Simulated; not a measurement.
# How long does PBE0 take for Sn6P?

Sn6P has 7 atoms, and is taken here with a charge of +1 and with spin multiplicity 3, which need not be its ground state. A run at the PBE0-D4/def2-SVP level (174 basis functions) took 72 s, on 4 threads of an Intel Xeon 6975P-C (Granite Rapids).

Neighbour distances: Sn–Sn 3.01 to 3.10 Å, Sn–P 2.76 to 2.79 Å. Single points, run with an electronic-structure code. Settings: def2-SVP (174 functions); unrestricted; no search from other starts; core potential. Each run used 4 threads of an Intel Xeon 6975P-C (Granite Rapids).

| Method | Energy (hartree) | Wall time | Notes |
| --- | --- | --- | --- |
| PBE-D4 | −1626.92455 | 47 s | started from an earlier run |
| r²SCAN-D4 | −1627.50169 | 27 s | started from an earlier run |
| PBE0-D4 | −1626.97159 | 72 s |  |

No ratio to PBE-D4 is drawn for r²SCAN-D4 or PBE0-D4, because of different settings or a start from an earlier run.

The PBE0-D4 run was launched with `dft run in.yaml --threads 4 --pin off --events-out ev --progress --plain --max-ram 4787MiB`.

Times are wall-clock times, each measured once on a host shared with other jobs, which makes it rough. The times of the program are those of a development build of December 2026. The results hold for the settings shown, and need not be converged.
